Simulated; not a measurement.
What BLYP and CCSD(T) cost for SnH2OBr2

SnH2OBr2 (SMILES [OH][SnH]([Br])[Br]) has 6 atoms, and is taken here as neutral and with spin multiplicity 1. A run at the CCSD(T)/def2-TZVPP level (205 basis functions) took 3.0 min, on 4 threads of an Arm Neoverse V2. Every run below took under five minutes.

Neighbour distances: Sn–Br 2.46 Å, Sn–O 1.94 Å, Sn–H 1.69 Å, O–H 0.96 Å. Single points, computed with an electronic-structure code. Settings: core potential. Each one ran with 4 threads of an Arm Neoverse V2.

Method        Basis                       Energy (hartree)  Correlation energy (hartree)  HOMO–LUMO gap (eV)  Dipole (D)  Wall time  Notes
BLYP-D4       def2-TZVPP (205 functions)  −5439.18224       –                             4.18                –           2.0 s
revPBE-D4     def2-TZVPP (205 functions)  −5438.77695       –                             4.35                –           1.7 s
B97M-V        def2-TZVPP (205 functions)  −5438.24264       –                             5.04                –           7.5 s
r²SCAN-D4     def2-TZVPP (205 functions)  −5439.20644       –                             4.86                0.64        4.0 s      also forces
CAM-B3LYP-D4  def2-TZVPP (205 functions)  −5439.40365       –                             8.78                –           3.4 s
HSE06-D4      def2-TZVPP (205 functions)  −5438.52754       –                             5.74                –           3.4 s
PBE0-D4       def2-TZVPP (205 functions)  −5438.52363       –                             6.51                –           3.0 s
PBE-QIDH      def2-TZVPP (205 functions)  −5437.69621       –                             –                   –           5.5 s      23 frozen orbitals
MP2           def2-QZVPP (377 functions)  −5436.45132       −1.97913                      –                   –           17 s       23 frozen orbitals
RPA@PBE       def2-TZVPP (205 functions)  −5435.92032       −1.62225                      –                   –           4.6 s      23 frozen orbitals
CCSD(T)       def2-TZVPP (205 functions)  −5435.51760       −1.15083                      –                   –           3.0 min    23 frozen orbitals

On like hardware and at like settings, PBE-QIDH/def2-TZVPP took about 2.8 times as long as BLYP-D4/def2-TZVPP, RPA@PBE/def2-TZVPP about 2.3 times and CCSD(T)/def2-TZVPP about 91 times. No ratio to BLYP-D4/def2-TZVPP is drawn for r²SCAN-D4/def2-TZVPP or MP2/def2-QZVPP, since the runs differ in settings.

The CCSD(T)/def2-TZVPP run was launched with:
    dft run in.yaml --threads 4 --pin off --events-out ev --progress --plain --max-ram 10444MiB

Each time is the wall time of a single run on a shared host, where other jobs can slow it. The program was a development build of December 2026, and later builds may differ in speed. Unless noted, its times include a search for a lower state from other starts. Results belong to these settings; their convergence is not shown here.
